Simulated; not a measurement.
# C16H10O4S2 at 4 levels of theory: results, times and hardware

C16H10O4S2 (SMILES Sc1ccc(-c2ccc(-c3ccc(-c4ccc(S)o4)o3)o2)o1) has 32 atoms, and is taken here as neutral and with spin multiplicity 1. A run at the PBE0-DH/6-31++G** level (464 basis functions) needed 9.5 s, on one NVIDIA H100 GPU and 2 threads of an AMD EPYC 7R13 (Zen 3).

Neighbour distances include: C–S 1.75 Å, C–O 1.37 to 1.38 Å, C–C 1.38 to 1.43 Å, S–H 1.37 Å. Single points, run with an electronic-structure code. Settings: density fitting. Each one ran with one NVIDIA H100 GPU and 2 threads of an AMD EPYC 7R13 (Zen 3).

| Method | Basis | Energy (hartree) | HOMO–LUMO gap (eV) | Wall time | Notes |
| --- | --- | --- | --- | --- | --- |
| PBE-D4 | def2-TZVP (754 functions) | −1711.94917 | 2.01 | 3.8 s | no search from other starts; started from an earlier run; also forces |
| r²SCAN-D4 | def2-TZVP (754 functions) | −1712.78222 | 2.14 | 4.8 s | no search from other starts; started from an earlier run; also forces |
| PBE0-D4 | def2-TZVP (754 functions) | −1712.02361 | 3.40 | 2.7 s | no search from other starts; started from an earlier run |
| PBE0-DH | 6-31++G** (464 functions) | −1711.49305 | – | 9.5 s | 30 frozen orbitals; also forces |

No ratio to PBE-D4/def2-TZVP is drawn for r²SCAN-D4/def2-TZVP, PBE0-D4/def2-TZVP or PBE0-DH/6-31++G**, because of different settings or a start from an earlier run.

The PBE0-DH/6-31++G** run was launched with `dft run in.yaml --threads 2 --pin off --events-out ev --progress --plain --max-ram 31744MiB --backend cuda --devices 0, --max-vram 18GiB`.

Each time is the wall time of a single run on a shared host, where other jobs can slow it. Other jobs may have used the GPU too. The times of the program are those of a development build of December 2026. Unless noted, its times include a search for a lower state from other starts. The results hold for the settings shown, and need not be converged.
